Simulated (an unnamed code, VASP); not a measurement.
# What PBE and HSE06 cost for NbN

The system is a crystal of composition NbN. A run at the HSE06 level (2 atoms, 6×6×6 k mesh) needed 22 min in VASP, with 4 MPI ranks on an Intel Xeon Platinum 8375C (Ice Lake).

Cell: 2 atoms, space group F-43m, edges of 3.369 Å, angles of 60°, 13.52 Å³ per atom. Single points with forces and stress, run with the unnamed code. Settings: a 16×16×16 k mesh; no spin polarisation. Hardware for each run: 1 thread of an Intel Xeon at 2.7 GHz.

| Method | Basis | Gap (eV) | Pressure (GPa) | Notes |
| --- | --- | --- | --- | --- |
| PBE+U | PAW, 420 eV | none | 2.2 | U = 4 eV on Nb |
| r²SCAN | PAW, 500 eV | none | −2.0 |  |

The cell is the same as above. Single point with populations and fields on a grid, computed with VASP 6.6.1. Settings: plane waves to 520 eV with PAW (N, Nb_sv); a 6×6×6 k mesh; spin-polarised. HSE06 took 22 min with 4 MPI ranks on an Intel Xeon Platinum 8375C (Ice Lake). Result: no gap, pressure −6.5 GPa, net moment 0.19 μB.

The time of HSE06 includes a first step with PBE, which took 8.8 s.

Each step of the HSE06 run was launched with `mpirun -np 4 vasp_std > vasp.out`.

Each time is the wall time of a single run on a host shared with other jobs, which makes it rough. The unnamed code was a development build of December 2026. The results hold for the settings shown, and need not be converged.
